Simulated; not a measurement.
# BSi11O23: results and run times by method

The system is a supercell of composition BSi11O23 with a charge of −1 per cell. A run at the HSE06 level (35 atoms, 1×1×1 shifted k mesh) finished in 23 s, on 8 threads of an Arm Neoverse V1, building on an earlier run. Every run below took under a minute.

Cell: 35 atoms, edges of 7.454, 7.454 and 10.042 Å, angles of 70.3°, 70.3° and 71.4°, 13.75 Å³ per atom. Single points with forces, computed with an electronic-structure code. Settings: a 1×1×1 shifted k mesh; no spin polarisation. Each one ran with 8 threads of an Arm Neoverse V1.

| Method | Basis | Gap (eV) | Largest force (eV/Å) | Wall time | Notes |
| --- | --- | --- | --- | --- | --- |
| PBE | PAW (an earlier set), 550 eV | 4.24 | 0.014 | 3.6 s |  |
| r²SCAN | PAW (an earlier set), 500 eV | 4.65 | 0.419 | 5.1 s |  |
| HSE06 | PAW (an earlier set), 420 eV | 5.53 | 0.437 | 23 s | started from an earlier run; also populations and analysis of states |

No ratio to PBE is drawn for r²SCAN or HSE06, since the runs differ in settings.

The HSE06 run was launched with `dft run input.yaml --threads 8 --pin off --max-ram 19783MiB --backend cpu --events-out ev --progress --plain --runs-dir out`.

Each time is the wall time of a single run on a host shared with other jobs, which makes it rough. The program was a development build of December 2026, and later builds may differ in speed. Gaps lie between the cell's highest filled and lowest empty level on the k mesh. The 1×1×1 mesh is coarse, and a denser one would cost more. The results hold for the settings shown, and need not be converged.
